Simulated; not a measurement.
# C5H9BSi at 4 levels of theory: results, times and hardware

C5H9BSi (SMILES BC1=CC=CC[SiH2]1) has 16 atoms, and is taken here as neutral and with spin multiplicity 1. A run at the CCSD(T)/def2-SVP level (147 basis functions) needed 23 s, on 4 threads of an Arm Neoverse V2. Every run below took under a minute.

Neighbour distances include: Si–C 1.87 to 1.90 Å, C–C 1.35 to 1.50 Å, B–C 1.53 Å, Si–H 1.49 to 1.50 Å. Single points, computed with an electronic-structure code. Each run used 4 threads of an Arm Neoverse V2.
- PBE0 (def2-SVPD, 216 functions; also forces): 5.4 s; energy −509.60591 hartree, HOMO–LUMO gap 4.53 eV, dipole 2.78 D
- MP2 (def2-TZVPP, 354 functions; 11 frozen orbitals): 9.6 s; energy −509.26712 hartree, correlation energy −1.01980 hartree
- CCSD(T) (def2-SVP, 147 functions; 11 frozen orbitals): 23 s; energy −508.85329 hartree, correlation energy −0.94523 hartree

No ratio to PBE0/def2-SVPD is drawn for MP2/def2-TZVPP or CCSD(T)/def2-SVP, since the runs differ in settings.

Another geometry was used too. Neighbour distances include: Si–C 1.88 to 1.91 Å, C–C 1.34 to 1.49 Å, B–C 1.54 Å, Si–H 1.47 Å. Single point, run with an electronic-structure code. Settings: def2-SVP (147 functions); no search from other starts. r²SCAN-D4 took 1.9 s on 4 threads of an Arm Neoverse V2. Result: energy −509.82425 hartree.

The CCSD(T)/def2-SVP run was launched with `dft run input.yaml --threads 4 --pin off --max-ram 7830MiB --events-out events.jsonl --progress --plain --runs-dir runs`.

Each time is the wall time of a single run on a shared host, where other jobs can slow it. The times of the program are those of a development build of December 2026. Unless noted, its times include a search for a lower state from other starts. The results hold for the settings shown, and need not be converged.
